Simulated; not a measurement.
# How long does r²SCAN take for SnSi2NH?

SnSi2NH (SMILES [Si]=[N][Sn]#[SiH]) has 5 atoms, and is taken here as neutral and with spin multiplicity 1. A run at the r²SCAN-D4/def2-SVP level (81 basis functions) took 1.0 s, on 2 threads of an Intel Xeon 6975P-C (Granite Rapids).

Neighbour distances: Sn–Si 2.58 Å, Sn–N 2.03 Å, Si–N 1.60 Å, Si–H 1.52 Å. Single points, computed with an electronic-structure code. Each one ran with 2 threads of an Intel Xeon 6975P-C (Granite Rapids).
- r²SCAN-D4 (def2-SVP, 81 functions; no search from other starts; core potential): 1.0 s; energy −848.33304 hartree, HOMO–LUMO gap 1.22 eV
- HF (STO-3G, 51 functions): 0.50 s; energy −6588.69507 hartree

No cost ratio is given, since the runs differ in settings.

The r²SCAN-D4/def2-SVP run was launched with `dft run input.yaml --threads 2 --pin off --max-ram 4350MiB --events-out events.jsonl --progress --plain --runs-dir runs`.

Each time is the wall time of a single run on a host shared with other jobs, which makes it rough. The program was a development build of December 2026, and later builds may differ in speed. Unless noted, its times include a search for a lower state from other starts. The results hold for the settings shown, and need not be converged.
